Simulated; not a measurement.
What PBE and RPA@PBE cost for C14H10CoN2O8

C14H10CoN2O8 has 35 atoms, and is taken here with a charge of −2 and with spin multiplicity 2. A run at the RPA@PBE/def2-SVP level (417 basis functions) took 15 s, on one NVIDIA H100 GPU and 2 threads of an AMD EPYC 7R13 (Zen 3), building on an earlier run.

Neighbour distances include: Co–O 1.92 to 1.93 Å, Co–N 1.94 Å, C–O 1.23 to 1.31 Å, C–N 1.37 Å. Single points, computed with an electronic-structure code. Settings: unrestricted; no search from other starts. Each run used one NVIDIA H100 GPU and 2 threads of an AMD EPYC 7R13 (Zen 3).

Method     Basis                      Energy (hartree)  Correlation energy (hartree)  Wall time  Notes
LDA        def2-TZVP (849 functions)  −2621.83299       –                             8.0 s      density fitting; started from an earlier run
PBE-D4     def2-TZVP (849 functions)  −2632.75193       –                             15 s       density fitting; started from an earlier run
B97M-V     def2-TZVP (849 functions)  −2633.85306       –                             16 s       density fitting; started from an earlier run
r²SCAN-D4  def2-TZVP (849 functions)  −2633.68987       –                             22 s       density fitting; started from an earlier run
HF         def2-TZVP (849 functions)  −2625.69443       –                             32 s       density fitting; started from an earlier run
B3LYP-D4   6-31G (263 functions)      −2633.32238       –                             11 s
PBE0-D4    def2-TZVP (849 functions)  −2632.68395       –                             21 s       density fitting; started from an earlier run
MP2        def2-SVP (417 functions)   −2627.95671       −3.88855                      28 s       29 frozen orbitals; started from an earlier run
RPA@PBE    def2-SVP (417 functions)   −2629.80974       −6.21011                      15 s       29 frozen orbitals; started from an earlier run

No ratio to PBE-D4/def2-TZVP is drawn for the higher levels, because of different settings or a start from an earlier run. The highest filled level lies above zero in at least one run, where the extra charge is then held only by the finite basis. ⟨S²⟩ of the unrestricted determinant reaches 2.30, against 0.75 for a pure spin state.

The RPA@PBE/def2-SVP run was launched with:
    dft run in.yaml --threads 2 --pin off --events-out ev --progress --plain --max-ram 32768MiB --backend cuda --devices 0, --max-vram 18GiB

Times are wall-clock times, each measured once on a host shared with other jobs, which makes it rough. Other jobs may have used the GPU too. The times of the program are those of a development build of December 2026. The results hold for the settings shown, and need not be converged.
